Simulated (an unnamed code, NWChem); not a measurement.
# C4H11Al at 3 levels of theory: results, times and hardware

C4H11Al (SMILES CC(C)[CH2][AlH2]) has 16 atoms, and is taken here as neutral and with spin multiplicity 1. A run at the PBE0/def2-SVP level (129 basis functions) finished in 27 s in NWChem, on 1 thread of an AMD EPYC 9R45 (Zen 5).

Neighbour distances: Al–C 1.96 Å, C–C 1.52 to 1.53 Å, Al–H 1.59 Å, C–H 1.09 to 1.10 Å. Single points with forces, run with NWChem 7.3.0. Settings: def2-SVP (129 functions). Each run used 1 thread of an AMD EPYC 9R45 (Zen 5).

| Method | Energy (hartree) | HOMO–LUMO gap (eV) | Dipole (D) | Wall time |
| --- | --- | --- | --- | --- |
| HF | −399.59057 | 12.14 | 0.77 | 23 s |
| PBE0 | −400.95276 | 6.29 | 0.87 | 27 s |

No ratio is drawn from the two times, since the runs differ in settings.

Another geometry was used too. Neighbour distances: Al–C 2.01 Å, C–C 1.52 to 1.54 Å, Al–H 1.55 Å, C–H 1.09 to 1.10 Å. Single point, computed with the unnamed code. Settings: def2-SVP (129 functions); no search from other starts. r²SCAN-D4 result: energy −401.13011 hartree.

The PBE0 run was launched with `nwchem geom.nw > geom.out`.

Each time is the wall time of a single run on a host shared with other jobs, which makes it rough. Results belong to these settings; their convergence is not shown here.
